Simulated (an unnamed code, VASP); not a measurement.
# C5H5N at 4 levels of theory: results, times and hardware

The system is C5H5N in a periodic box. A run at the HSE06-D3(BJ) level (11 atoms, 1×1×1 k mesh) took 10 s in the unnamed code, on one NVIDIA H100 GPU and 2 threads of an AMD EPYC 7R13 (Zen 3).

Cell: 11 atoms, edges of 14.830, 15.330 and 15.830 Å, angles of 90°. Single points, run with the unnamed code. Settings: a 1×1×1 k mesh; no spin polarisation. Each one ran with one NVIDIA H100 GPU and 2 threads of an AMD EPYC 7R13 (Zen 3).

| Method | Basis | Gap (eV) | Largest force (eV/Å) | Wall time | Notes |
| --- | --- | --- | --- | --- | --- |
| PBE | PAW, 420 eV | 4.05 | 0.030 | 5.7 s | also forces |
| revPBE-D3(BJ) | PAW, 420 eV | 4.09 | 0.260 | 3.8 s | also forces |
| r²SCAN | PAW, 500 eV | 4.54 | 0.342 | 6.3 s | also forces |
| HSE06-D3(BJ) | PAW, 420 eV | 5.76 | – | 10 s |  |

No ratio to PBE is drawn for r²SCAN or HSE06-D3(BJ), since the runs differ in settings. The gap is 1.71 eV wider with HSE06-D3(BJ) than with PBE.

The cell is the same as above. Single points with forces, stress and fields on a grid, run with VASP 6.6.1. Settings: a 1×1×1 k mesh; no spin polarisation. Hardware for each run: 1 MPI rank on an Intel Xeon.

| Method | Basis | Gap (eV) | Largest force (eV/Å) | Notes |
| --- | --- | --- | --- | --- |
| PBE | PAW (C, H, N), 520 eV | 4.03 | 0.075 |  |
| r²SCAN | PAW (C, H, N), 580 eV | 4.52 | 0.227 |  |
| HSE06-D3(BJ) | PAW (C, H, N), 520 eV | 5.73 | 0.565 | PRECFOCK = Fast |

The gap is 1.70 eV wider with HSE06-D3(BJ) than with PBE. r²SCAN and HSE06-D3(BJ) include a first step with PBE.

Each step of the HSE06-D3(BJ) (VASP) run was launched with `mpirun -np 1 vasp_gam > vasp.out`.

Each time is the wall time of a single run on a shared host, where other jobs can slow it. Other jobs may have used the GPU too. The unnamed code was a development build of December 2026, and later builds may differ in speed. Gaps lie between the cell's highest filled and lowest empty level on the k mesh. Results belong to these settings; their convergence is not shown here.
